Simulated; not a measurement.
# The cost of calculations on CdH6

The system is a crystal of composition CdH6. A run at the r²SCAN level (7 atoms, 6×6×6 k mesh) took 24 s, on 1 thread of an Arm Neoverse V2, building on an earlier run. Every run below took under five minutes.

Cell: 7 atoms, space group R-3, edges of 7.813 Å, angles of 49.5°, 36.22 Å³ per atom. Single points, computed with an electronic-structure code. Settings: a 6×6×6 k mesh; no spin polarisation. Each one ran with 1 thread of an Arm Neoverse V2.
- PBE (plane waves to 420 eV with PAW; also forces, stress, bands on a path, DOS, Bader charges, populations and fields on a grid): 94 s; gap 3.55 eV, pressure 0.0 GPa
- r²SCAN (plane waves to 500 eV with PAW; started from an earlier run; also analysis of states): 24 s; gap 3.93 eV

No cost ratio is given, since the runs differ in settings.

The r²SCAN run was launched with `dft run input.yaml --threads 1 --pin off --max-ram 2560MiB --backend cpu --events-out ev --progress --plain --runs-dir out`.

Each time is the wall time of a single run on a host shared with other jobs, which makes it rough. The times of the program are those of a development build of December 2026. Gaps are read on the k mesh, which can miss the band edges. The results hold for the settings shown, and need not be converged.
